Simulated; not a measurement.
# HfB12: results and run times by method

HfB12 has 13 atoms, and is taken here as neutral and with spin multiplicity 5, which need not be its ground state. A run at the MP2/def2-SVP level (200 basis functions) took 12 s, on 4 threads of an Arm Neoverse V2, building on an earlier run. Every run below took under five minutes.

Neighbour distances: Hf–B 2.40 to 2.78 Å, B–B 1.59 to 1.78 Å. Single points, computed with an electronic-structure code. Settings: unrestricted; no search from other starts; core potential; started from an earlier run. Hardware for each run: 4 threads of an Arm Neoverse V2.

| Method | Basis | Energy (hartree) | Correlation energy (hartree) | Wall time | Notes |
| --- | --- | --- | --- | --- | --- |
| PBE-D4 | def2-TZVP (412 functions) | −345.65741 | – | 25 s |  |
| r²SCAN-D4 | def2-TZVP (412 functions) | −345.91381 | – | 2.7 min |  |
| PBE0-D4 | def2-TZVP (412 functions) | −345.65852 | – | 2.8 min |  |
| MP2 | def2-SVP (200 functions) | −344.32196 | −1.29432 | 12 s | 12 frozen orbitals |

No ratio to PBE-D4/def2-TZVP is drawn for r²SCAN-D4/def2-TZVP, PBE0-D4/def2-TZVP or MP2/def2-SVP, because of different settings or a start from an earlier run. ⟨S²⟩ of the unrestricted determinant reaches 6.15, against 6.00 for a pure spin state.

The MP2/def2-SVP run was launched with `dft run in.yaml --threads 4 --pin off --events-out ev --progress --plain --max-ram 6963MiB`.

Times are wall-clock times, each measured once on a host shared with other jobs, which makes it rough. The program was a development build of December 2026, and later builds may differ in speed. The results hold for the settings shown, and need not be converged.
